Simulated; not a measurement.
# Sr4Te3 at 3 levels of theory: results, times and hardware

Sr4Te3 has 7 atoms, and is taken here with a charge of −1 and with spin multiplicity 2. A run at the PBE0-D4/def2-TZVPD level (309 basis functions) finished in 86 s, on 4 threads of an Arm Neoverse V1. Every run below took under ten minutes.

Neighbour distances: Sr–Te 3.03 to 3.05 Å, Sr–Sr 4.16 to 4.78 Å. Single points, computed with an electronic-structure code. Settings: def2-TZVPD (309 functions); unrestricted; no search from other starts; core potential. Each one ran with 4 threads of an Arm Neoverse V1.

| Method | Energy (hartree) | Wall time | Notes |
| --- | --- | --- | --- |
| PBE-D4 | −927.27094 | 55 s | started from an earlier run |
| PBE0-D4 | −927.30666 | 86 s |  |

No cost ratio is given, since the runs differ in settings.

The starting geometry is the same as above. Geometry optimisation, computed with an electronic-structure code. Settings: def2-SVPD (209 functions); unrestricted; no search from other starts; core potential. r²SCAN-D4 took 5.9 min on 4 threads of an Arm Neoverse V1. Result: energy −927.62488 hartree.

The PBE0-D4/def2-TZVPD run was launched with `dft run in.yaml --threads 4 --pin off --events-out ev --progress --plain --max-ram 4787MiB`.

Times are wall-clock times, each measured once on a host shared with other jobs, which makes it rough. The program was a development build of December 2026, and later builds may differ in speed. The results hold for the settings shown, and need not be converged.
